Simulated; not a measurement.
# C4HF4NS at 3 levels of theory: results, times and hardware

C4HF4NS (SMILES Fc1nc(C(F)(F)F)cs1) has 11 atoms, and is taken here as neutral and with spin multiplicity 1. A run at the CCSD(T)/def2-SVP level (149 basis functions) finished in 95 s, on 2 threads of an Arm Neoverse V2. Every run below took under five minutes.

Neighbour distances include: C–S 1.74 to 1.75 Å, C–F 1.31 to 1.35 Å, C–N 1.28 to 1.37 Å, C–C 1.37 to 1.51 Å. Single points, run with an electronic-structure code. Hardware for each run: 2 threads of an Arm Neoverse V2.
- MP2 (def2-TZVPP, 335 functions; 14 frozen orbitals): 20 s; energy −1004.01011 hartree, correlation energy −1.96997 hartree
- CCSD(T) (def2-SVP, 149 functions; 14 frozen orbitals): 95 s; energy −1002.77131 hartree, correlation energy −1.60848 hartree

No cost ratio is given, since the runs differ in settings.

Another geometry was used too. Neighbour distances include: C–S 1.72 to 1.75 Å, C–F 1.31 to 1.34 Å, C–N 1.28 to 1.36 Å, C–C 1.36 to 1.50 Å. Single point, computed with an electronic-structure code. Settings: def2-SVP (149 functions); no search from other starts. r²SCAN-D4 took 3.6 s on 2 threads of an Arm Neoverse V2. Result: energy −1004.45177 hartree, HOMO–LUMO gap 4.89 eV.

The CCSD(T)/def2-SVP run was launched with `dft run input.yaml --threads 2 --pin off --max-ram 5220MiB --events-out events.jsonl --progress --plain --runs-dir runs`.

Each time is the wall time of a single run on a host shared with other jobs, which makes it rough. The times of the program are those of a development build of December 2026. Unless noted, its times include a search for a lower state from other starts. The results hold for the settings shown, and need not be converged.
